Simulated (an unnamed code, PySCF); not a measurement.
# The cost of calculations on CH7ClSi2

CH7ClSi2 (SMILES C[SiH2][SiH2]Cl) has 11 atoms, and is taken here as neutral and with spin multiplicity 1. A run at the CCSD(T)/def2-TZVPP level (255 basis functions) needed 96 s in the unnamed code, on 4 threads of an AMD EPYC 7R13 (Zen 3).

Neighbour distances include: Si–Cl 2.07 Å, Si–Si 2.34 Å, Si–C 1.88 Å, Si–H 1.49 Å. Single points, computed with the unnamed code. Hardware for each run: 4 threads of an AMD EPYC 7R13 (Zen 3).

| Method | Basis | Energy (hartree) | Correlation energy (hartree) | HOMO–LUMO gap (eV) | Dipole (D) | Wall time | Notes |
| --- | --- | --- | --- | --- | --- | --- | --- |
| PBE-D4 | def2-TZVPP (255 functions) | −1081.05526 | – | 5.33 | 2.29 | 3.1 s | also forces |
| r²SCAN-D4 | def2-TZVPP (255 functions) | −1081.49495 | – | 5.91 | 2.36 | 5.5 s | also forces |
| PBE0-D4 | def2-TZVPP (255 functions) | −1081.16290 | – | 7.34 | – | 4.2 s |  |
| ωB97M-V | def2-TZVPP (255 functions) | −1081.49846 | – | 11.11 | 2.34 | 12 s | also forces |
| ωB97X-V | def2-TZVPP (255 functions) | −1081.43447 | – | 11.64 | – | 9.5 s |  |
| B2PLYP | def2-TZVPP (255 functions) | −1081.18642 | – | – | – | 7.0 s | 16 frozen orbitals |
| MP2 | def2-QZVPP (477 functions) | −1080.11727 | −0.66850 | – | – | 23 s | 16 frozen orbitals |
| CCSD(T) | def2-TZVPP (255 functions) | −1080.12790 | −0.71190 | – | – | 96 s | 16 frozen orbitals |

On like hardware and at like settings, r²SCAN-D4/def2-TZVPP took about 1.8 times as long as PBE-D4/def2-TZVPP, and ωB97M-V/def2-TZVPP about 3.9 times. No ratio to PBE-D4/def2-TZVPP is drawn for the other higher levels, since the runs differ in settings.

Another geometry was used too. Neighbour distances include: Si–Cl 2.08 Å, Si–Si 2.34 Å, Si–C 1.88 Å, Si–H 1.49 to 1.50 Å. NMR calculations, computed with PySCF 2.14.0 (with in-house routines). Settings: pcSseg-2 (263 functions); density fitting. Each run used 1 thread of an Arm Neoverse V1.

| Method | Mean C shielding (ppm) | Mean H shielding (ppm) | HOMO–LUMO gap (eV) |
| --- | --- | --- | --- |
| PBE | 190.6 | 28.36 | 5.27 |
| B3LYP | 189.7 | 28.69 | 6.87 |

The CCSD(T)/def2-TZVPP run was launched with `dft run in.yaml --threads 4 --pin off --events-out ev --progress --plain --max-ram 10444MiB`.

Each time is the wall time of a single run on a host shared with other jobs, which makes it rough. The unnamed code was a development build of December 2026, and later builds may differ in speed. Unless noted, its times include a search for a lower state from other starts. The results hold for the settings shown, and need not be converged.
